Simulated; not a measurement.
# Timings for C4H6AlFO2: r²SCAN, CCSD(T) and more

C4H6AlFO2 (SMILES CC1=[O+][AlH2-][O]C(F)=C1) has 14 atoms, and is taken here as neutral and with spin multiplicity 1. A run at the CCSD(T)/def2-SVP level (146 basis functions) finished in 38 s, on 4 threads of an Arm Neoverse V1.

Neighbour distances include: Al–O 1.86 to 1.90 Å, C–F 1.32 Å, C–O 1.25 to 1.28 Å, C–C 1.40 to 1.50 Å. Single points, run with an electronic-structure code. Each run used 4 threads of an Arm Neoverse V1.

| Method | Basis | Energy (hartree) | Correlation energy (hartree) | Wall time | Notes |
| --- | --- | --- | --- | --- | --- |
| MP2 | def2-TZVPP (343 functions) | −647.74353 | −1.42036 | 9.9 s | 12 frozen orbitals |
| CCSD(T) | def2-SVP (146 functions) | −646.97498 | −1.21434 | 38 s | 12 frozen orbitals |

No cost ratio is given, since the runs differ in settings.

Another geometry was used too. Neighbour distances include: Al–O 1.80 to 1.84 Å, C–F 1.35 Å, C–O 1.24 to 1.27 Å, C–C 1.38 to 1.50 Å. Single point, computed with an electronic-structure code. Settings: def2-SVP (146 functions); no search from other starts. r²SCAN-D4 took 2.2 s on 4 threads of an Arm Neoverse V1. Result: energy −648.23511 hartree.

The CCSD(T)/def2-SVP run was launched with `dft run input.yaml --threads 4 --pin off --max-ram 7830MiB --events-out events.jsonl --progress --plain --runs-dir runs`.

Each time is the wall time of a single run on a shared host, where other jobs can slow it. The program was a development build of December 2026, and later builds may differ in speed. Unless noted, its times include a search for a lower state from other starts. The results hold for the settings shown, and need not be converged.
